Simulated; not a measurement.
# C3H8Ge: results and run times by method

C3H8Ge (SMILES C=[C](C)[GeH3]) has 12 atoms, and is taken here as neutral and with spin multiplicity 1. A run at the CCSD(T)/def2-TZVPP level (253 basis functions) took 2.0 min, on 4 threads of an AMD EPYC 7B13 (Zen 3). Every run below took under five minutes.

Neighbour distances: Ge–C 1.95 Å, C–C 1.33 to 1.50 Å, Ge–H 1.54 Å, C–H 1.08 to 1.09 Å. Single points, run with an electronic-structure code. Each run used 4 threads of an AMD EPYC 7B13 (Zen 3).

| Method | Basis | Energy (hartree) | Correlation energy (hartree) | HOMO–LUMO gap (eV) | Dipole (D) | Wall time | Notes |
| --- | --- | --- | --- | --- | --- | --- | --- |
| LDA | def2-TZVPP (253 functions) | −2191.83953 | – | 5.31 | – | 1.1 s |  |
| revPBE-D4 | def2-TZVPP (253 functions) | −2195.97495 | – | 5.39 | – | 1.7 s |  |
| B97M-V | def2-TZVPP (253 functions) | −2195.76564 | – | 5.85 | – | 6.0 s |  |
| r²SCAN-D4 | def2-TZVPP (253 functions) | −2196.06188 | – | 5.79 | 0.73 | 3.7 s | also forces |
| HSE06-D4 | def2-TZVPP (253 functions) | −2195.73166 | – | 6.70 | – | 2.7 s |  |
| PBE0-D4 | def2-TZVPP (253 functions) | −2195.73953 | – | 7.49 | – | 2.5 s |  |
| r²SCAN0-D4 | def2-TZVPP (253 functions) | −2196.03309 | – | 7.74 | – | 3.8 s |  |
| B2PLYP | def2-TZVPP (253 functions) | −2195.66113 | – | – | – | 4.4 s | 12 frozen orbitals |
| MP2 | def2-QZVPP (500 functions) | −2194.75437 | −1.06531 | – | – | 20 s | 12 frozen orbitals |
| RPA@PBE | def2-TZVPP (253 functions) | −2194.86992 | −1.28558 | – | – | 4.1 s | 12 frozen orbitals |
| CCSD(T) | def2-TZVPP (253 functions) | −2194.48576 | −0.84414 | – | – | 2.0 min | 12 frozen orbitals |

On like hardware and at like settings, B2PLYP/def2-TZVPP took about 4.0 times as long as LDA/def2-TZVPP, RPA@PBE/def2-TZVPP about 3.7 times and CCSD(T)/def2-TZVPP about 110 times. No ratio to LDA/def2-TZVPP is drawn for r²SCAN-D4/def2-TZVPP or MP2/def2-QZVPP, since the runs differ in settings.

The CCSD(T)/def2-TZVPP run was launched with `dft run in.yaml --threads 4 --pin off --events-out ev --progress --plain --max-ram 10444MiB`.

Times are wall-clock times, each measured once on a shared host, where other jobs can slow it. The times of the program are those of a development build of December 2026. Unless noted, its times include a search for a lower state from other starts. The results hold for the settings shown, and need not be converged.
